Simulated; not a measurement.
Timings for B7Si: PBE, PBE0 and more

B7Si has 8 atoms, and is taken here with a charge of −1 and with spin multiplicity 1. A run at the PBE0-D4/def2-TZVPD level (302 basis functions) took 6.5 s, on 4 threads of an Arm Neoverse V1. Every run below took under a minute.

Neighbour distances: B–Si 1.90 to 2.26 Å, B–B 1.56 to 1.83 Å. Single points, run with an electronic-structure code. Settings: def2-TZVPD (302 functions); no search from other starts. Each run used 4 threads of an Arm Neoverse V1.

Method    Energy (hartree)  HOMO–LUMO gap (eV)  Wall time  Notes
PBE-D4    −462.97155        0.75                4.7 s      started from an earlier run
BHLYP-D4  −463.24440        3.45                17 s       started from an earlier run
PBE0-D4   −463.00872        2.12                6.5 s

No ratio to PBE-D4 is drawn for BHLYP-D4 or PBE0-D4, because of different settings or a start from an earlier run.

The PBE0-D4 run was launched with:
    dft run in.yaml --threads 4 --pin off --events-out ev --progress --plain --max-ram 4787MiB

Times are wall-clock times, each measured once on a host shared with other jobs, which makes it rough. The program was a development build of December 2026, and later builds may differ in speed. Results belong to these settings; their convergence is not shown here.
